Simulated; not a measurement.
# Timings for Cd2SnGeAs4: PBEsol and r²SCAN

The system is a crystal of composition Cd2SnGeAs4. A run at the r²SCAN level (8 atoms, 6×6×6 k mesh) needed 92 s, on 2 threads of an Arm Neoverse V2. Every run below took under five minutes.

Cell: 8 atoms, space group I-4, edges of 6.149, 6.149 and 7.338 Å, angles of 114.8°, 114.8° and 90°, 27.94 Å³ per atom. Single points with forces, stress, Bader charges and fields on a grid, run with an electronic-structure code. Settings: plane waves to 500 eV with PAW; a 6×6×6 k mesh; no spin polarisation. Each run used 2 threads of an Arm Neoverse V2.

| Method | Gap (eV) | Pressure (GPa) | Largest force (eV/Å) | Wall time |
| --- | --- | --- | --- | --- |
| PBEsol | 0.15 | −2.8 | 0.081 | 82 s |
| r²SCAN | 0.16 | −2.2 | 0.090 | 92 s |

No cost ratio is given, since the runs differ in settings.

The r²SCAN run was launched with `dft run input.yaml --threads 2 --pin off --max-ram 4096MiB --backend cpu --events-out ev --progress --plain --runs-dir out`.

Each time is the wall time of a single run on a shared host, where other jobs can slow it. The program was a development build of December 2026, and later builds may differ in speed. Gaps are read on the k mesh, which can miss the band edges. Results belong to these settings; their convergence is not shown here.
